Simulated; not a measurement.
# Timings for C6H12F4Si4: PBE, RPA@PBE and more

C6H12F4Si4 has 26 atoms, and is taken here as neutral and with spin multiplicity 1. A run at the RPA@PBE/def2-SVP level (272 basis functions) took 20 s, on 4 threads of an Arm Neoverse V2, building on an earlier run. Every run below took under a minute.

Neighbour distances: Si–F 1.63 Å, Si–C 1.87 Å, C–H 1.10 Å. Single points, run with an electronic-structure code. Settings: no search from other starts. Each one ran with 4 threads of an Arm Neoverse V2.

| Method | Basis | Energy (hartree) | Correlation energy (hartree) | HOMO–LUMO gap (eV) | Wall time | Notes |
| --- | --- | --- | --- | --- | --- | --- |
| PBE-D4 | def2-SVP (272 functions) | −1791.50885 | – | 5.85 | 8.5 s | started from an earlier run |
| r²SCAN-D4 | def2-TZVP (530 functions) | −1793.58068 | – | 6.34 | 40 s | started from an earlier run |
| HF | 6-31G (166 functions) | −1787.65572 | – | 15.41 | 3.5 s |  |
| B3LYP-D4 | 6-31G (166 functions) | −1793.36943 | – | 8.12 | 7.5 s |  |
| PBE0-D4 | def2-SVP (272 functions) | −1791.67210 | – | 8.10 | 17 s | started from an earlier run |
| MP2 | def2-SVP (272 functions) | −1789.16234 | −1.93248 | – | 15 s | 30 frozen orbitals; started from an earlier run |
| RPA@PBE | def2-SVP (272 functions) | −1790.12647 | −3.02239 | – | 20 s | 30 frozen orbitals; started from an earlier run |

On like hardware and at like settings, B3LYP-D4/6-31G took about 2.1 times as long as HF/6-31G. No ratio to HF/6-31G is drawn for PBE0-D4/def2-SVP, MP2/def2-SVP or RPA@PBE/def2-SVP, since the runs differ in settings.

The RPA@PBE/def2-SVP run was launched with `dft run in.yaml --threads 4 --pin off --events-out ev --progress --plain --max-ram 6963MiB`.

Times are wall-clock times, each measured once on a shared host, where other jobs can slow it. The times of the program are those of a development build of December 2026. The results hold for the settings shown, and need not be converged.
